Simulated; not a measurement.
# What PBEsol and HSE06 cost for ScAl47N48

The system is a supercell of composition ScAl47N48 with a charge of −1 per cell. A run at the HSE06 level (96 atoms, 1×1×1 shifted k mesh) needed 19 min, on 7 threads of an Arm Neoverse V2.

Cell: 96 atoms, edges of 9.341, 10.787 and 9.967 Å, angles of 90°, 10.46 Å³ per atom. Single point with forces, populations and analysis of states, run with an electronic-structure code. Settings: plane waves to 420 eV with PAW; a 1×1×1 shifted k mesh; spin-polarised; symmetry off. HSE06 took 19 min on 7 threads of an Arm Neoverse V2. Result: gap 1.55 eV, largest force 0.329 eV/Å, net moment 1.00 μB.

Starting cell: 96 atoms, edges of 9.341, 10.787 and 9.967 Å, angles of 90°, 10.46 Å³ per atom. Its atoms' positions may differ from those above. Relaxation of the atoms, computed with an electronic-structure code. Further output: populations. Settings: plane waves to 420 eV with PAW; a 1×1×1 shifted k mesh; spin-polarised; symmetry off. PBEsol took 5.0 min on 7 threads of an Arm Neoverse V2. Result: gap 0.57 eV, net moment 1.00 μB.

The HSE06 run was launched with `dft run in.yaml --threads 7 --pin off --max-ram 26600MiB --runs-dir r --events-out ev --progress --plain`.

Times are wall-clock times, each measured once on a host shared with other jobs, which makes it rough. The times of the program are those of a development build of December 2026. With spin, its times can include a search for a lower state. Gaps lie between the cell's highest filled and lowest empty level on the k mesh. Results belong to these settings; their convergence is not shown here.
